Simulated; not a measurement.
What PBE and HSE06 cost for CsHgI3

The system is a crystal of composition CsHgI3. A run at the HSE06 level (5 atoms, 2×2×2 k mesh) needed 75 s, on 4 threads of an Arm Neoverse N1. Every run below took under five minutes.

Cell: 5 atoms, space group Pm-3m, edges of 6.018 Å, angles of 90°, 43.60 Å³ per atom. Single points with forces and stress, computed with an electronic-structure code. Settings: plane waves to 420 eV with PAW; no spin polarisation. Hardware for each run: 4 threads of an Arm Neoverse N1.

Method  k mesh  Gap (eV)  Pressure (GPa)  Wall time  Notes
PBE     4×4×4   none      0.7             3.5 s
HSE06   2×2×2   none      0.0             75 s       also fields on a grid

No ratio is drawn from the two times, since the runs differ in settings.

The HSE06 run was launched with:
    dft run input.yaml --threads 4 --pin off --max-ram 4608MiB --backend cpu --events-out ev --progress --plain --runs-dir out

Each time is the wall time of a single run on a host shared with other jobs, which makes it rough. The times of the program are those of a development build of December 2026. The 2×2×2 mesh is coarse, and a denser one would cost more. The results hold for the settings shown, and need not be converged.
